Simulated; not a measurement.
# As4P: results and run times by method

As4P has 5 atoms, and is taken here with a charge of −1 and with spin multiplicity 3, which need not be its ground state. A run at the PBE0-D4/def2-TZVPD level (259 basis functions) needed 32 s, on 4 threads of an Arm Neoverse V2.

Neighbour distances: As–As 2.47 to 2.51 Å, As–P 2.33 to 2.40 Å. Single points, computed with an electronic-structure code. Settings: def2-TZVPD (259 functions); unrestricted; no search from other starts. Hardware for each run: 4 threads of an Arm Neoverse V2.

| Method | Energy (hartree) | Wall time | Notes |
| --- | --- | --- | --- |
| PBE-D4 | −9283.52461 | 10 s | started from an earlier run |
| r²SCAN-D4 | −9284.93216 | 48 s | started from an earlier run |
| PBE0-D4 | −9283.78828 | 32 s |  |

No ratio to PBE-D4 is drawn for r²SCAN-D4 or PBE0-D4, because of different settings or a start from an earlier run. The highest filled level lies above zero in at least one run, where the extra charge is then held only by the finite basis.

The PBE0-D4 run was launched with `dft run in.yaml --threads 4 --pin off --events-out ev --progress --plain --max-ram 8704MiB`.

Each time is the wall time of a single run on a shared host, where other jobs can slow it. The times of the program are those of a development build of December 2026. The results hold for the settings shown, and need not be converged.
